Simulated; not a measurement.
AlBH4 at 8 levels of theory: results, times and hardware

AlBH4 has 6 atoms, and is taken here with a charge of +1 and with spin multiplicity 2. A run at the CCSD(T)/def2-TZVPP level (129 basis functions) finished in 8.0 s, on 2 threads of an Intel Xeon Platinum 8488C (Sapphire Rapids). Every run below took under ten seconds.

Neighbour distances: Al–B 2.11 Å, Al–H 1.59 Å, B–H 1.20 Å. Single points, computed with an electronic-structure code. Settings: unrestricted. Hardware for each run: 2 threads of an Intel Xeon Platinum 8488C (Sapphire Rapids).

Method     Basis                       Energy (hartree)  Correlation energy (hartree)  Wall time  Notes
PBE-D4     def2-TZVPP (129 functions)  −269.07447        –                             1.6 s
r²SCAN-D4  def2-TZVPP (129 functions)  −269.21368        –                             2.9 s
B3LYP-D4   def2-TZVPP (129 functions)  −269.30157        –                             1.6 s
PBE0-D4    def2-TZVPP (129 functions)  −269.10488        –                             1.7 s
ωB97M-V    def2-TZVPP (129 functions)  −269.20951        –                             4.0 s
B2PLYP     def2-TZVPP (129 functions)  −269.11125        –                             3.3 s      6 frozen orbitals
MP2        def2-QZVPP (247 functions)  −268.72074        −0.16235                      7.0 s      6 frozen orbitals
CCSD(T)    def2-TZVPP (129 functions)  −268.74411        −0.19485                      8.0 s      6 frozen orbitals

No ratio to PBE-D4/def2-TZVPP is drawn for the higher levels, because of different settings or searches for a lower state.

The CCSD(T)/def2-TZVPP run was launched with:
    dft run in.yaml --threads 2 --pin off --events-out ev --progress --plain --max-ram 4352MiB

Times are wall-clock times, each measured once on a host shared with other jobs, which makes it rough. The program was a development build of December 2026, and later builds may differ in speed. Unless noted, its times include a search for a lower state from other starts. The results hold for the settings shown, and need not be converged.
